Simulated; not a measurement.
# C4H9NO3Ru at 3 levels of theory: results, times and hardware

C4H9NO3Ru has 18 atoms, and is taken here with a charge of +1 and with spin multiplicity 2. A run at the PBE0-D4/def2-TZVP level (342 basis functions) needed 2.3 min, on 4 threads of an Arm Neoverse V1.

Neighbour distances include: Ru–O 1.68 Å, Ru–N 1.68 Å, C–N 1.43 Å, C–C 1.53 Å. Single points, computed with an electronic-structure code. Settings: def2-TZVP (342 functions); unrestricted; no search from other starts; core potential. Each one ran with 4 threads of an Arm Neoverse V1.
- PBE-D4 (started from an earlier run): 39 s; energy −532.55050 hartree
- r²SCAN-D4 (started from an earlier run): 92 s; energy −532.80203 hartree
- PBE0-D4: 2.3 min; energy −532.42043 hartree

No ratio to PBE-D4 is drawn for r²SCAN-D4 or PBE0-D4, because of different settings or a start from an earlier run.

The PBE0-D4 run was launched with `dft run in.yaml --threads 4 --pin off --events-out ev --progress --plain --max-ram 4787MiB`.

Each time is the wall time of a single run on a shared host, where other jobs can slow it. The times of the program are those of a development build of December 2026. Results belong to these settings; their convergence is not shown here.
